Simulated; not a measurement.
# How long does r²SCAN take for Rb2MnS2?

The system is a crystal of composition Rb2MnS2. A run at the r²SCAN level (10 atoms, 5×5×5 k mesh) took 12 s, on 4 threads of an Intel Xeon 6975P-C (Granite Rapids). Every run below took under a minute.

Cell: 10 atoms, space group Ibam, edges of 8.108 Å, angles of 127.9°, 71.7° and 134.3°, 29.44 Å³ per atom. Single points with forces and stress, run with an electronic-structure code.

| Method | Basis | k mesh | Gap (eV) | Pressure (GPa) | Largest force (eV/Å) | Net moment (μB) | Wall time | Hardware | Notes |
| --- | --- | --- | --- | --- | --- | --- | --- | --- | --- |
| PBE | PAW, 420 eV | 4×4×4 | 1.07 | 0.6 | 0.177 | 10.00 | 11 s | 8 threads, Arm Neoverse V1 | spin-polarised; also populations |
| r²SCAN | PAW (an earlier set), 500 eV | 5×5×5 | none | −5.2 | 1.927 | – | 12 s | 4 threads, Intel Xeon 6975P-C (Granite Rapids) | no spin polarisation |

No ratio is drawn from the two times, since the runs differ in hardware and settings.

The r²SCAN run was launched with `dft run input.yaml --threads 4 --pin off --max-ram 10240MiB --backend cpu --events-out ev --progress --plain --runs-dir out`.

Each time is the wall time of a single run on a shared host, where other jobs can slow it. The program was a development build of December 2026, and later builds may differ in speed. Gaps are read on the k mesh, which can miss the band edges. Results belong to these settings; their convergence is not shown here.
